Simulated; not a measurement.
# Timings for MnPt3: PBE and r²SCAN

The system is a crystal of composition MnPt3. A run at the r²SCAN level (4 atoms, 12×12×12 k mesh) needed 50 s, on 1 thread of an Intel Xeon at 2.5 GHz (Skylake/Cascade Lake).

Cell: 4 atoms, space group Fm-3m, edges of 4.440 Å, angles of 60°, 15.48 Å³ per atom. Single points with forces and stress, computed with an electronic-structure code. Settings: a 12×12×12 k mesh; no spin polarisation. Hardware for each run: 1 thread of an Intel Xeon at 2.5 GHz (Skylake/Cascade Lake).
- PBE (plane waves to 420 eV with PAW): 15 s; no gap, pressure −8.9 GPa
- r²SCAN (plane waves to 500 eV with PAW): 50 s; no gap, pressure −14.4 GPa

No cost ratio is given, since the runs differ in settings.

The r²SCAN run was launched with `dft run input.yaml --threads 1 --pin off --max-ram 2560MiB --backend cpu --events-out ev --progress --plain --runs-dir out`.

Each time is the wall time of a single run on a shared host, where other jobs can slow it. The times of the program are those of a development build of December 2026. The results hold for the settings shown, and need not be converged.
